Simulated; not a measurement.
The cost of calculations on Zn15SnO16

The system is a supercell of composition Zn15SnO16 with a charge of +1 per cell. A run at the HSE06 level (32 atoms, 1×1×1 shifted k mesh) needed 39 s, on one NVIDIA H100 GPU and 2 threads of an AMD EPYC 7R13 (Zen 3), building on an earlier run. Every run below took under a minute.

Cell: 32 atoms, edges of 6.560, 6.560 and 10.588 Å, angles of 90°, 90° and 120°, 12.33 Å³ per atom. Single points with forces, run with an electronic-structure code. Settings: a 1×1×1 shifted k mesh; spin-polarised; total moment held. Each one ran with one NVIDIA H100 GPU and 2 threads of an AMD EPYC 7R13 (Zen 3).

Method  Basis                         Gap (eV)  Largest force (eV/Å)  Net moment (μB)  Wall time  Notes
LDA     PAW (an earlier set), 420 eV  0.28      0.086                 1.00             5.7 s
PBE     PAW (an earlier set), 550 eV  0.38      0.005                 1.00             2.6 s
r²SCAN  PAW (an earlier set), 500 eV  0.63      0.122                 1.00             5.7 s
HSE06   PAW (an earlier set), 420 eV  1.41      0.271                 1.00             39 s       started from an earlier run; also populations, field gradients and analysis of states

No ratio to PBE is drawn for r²SCAN or HSE06, since the runs differ in settings. The gap is 1.13 eV wider with HSE06 than with LDA. At one k point in this cell, the results of HSE06 may be off. A busy host probably lengthened the run of HSE06.

Each time is the wall time of a single run on a host shared with other jobs, which makes it rough. Other jobs may have used the GPU too. The times of the program are those of a development build of December 2026. With spin, its times can include a search for a lower state. Gaps lie between the cell's highest filled and lowest empty level on the k mesh. The 1×1×1 mesh is coarse, and a denser one would cost more. The results hold for the settings shown, and need not be converged.
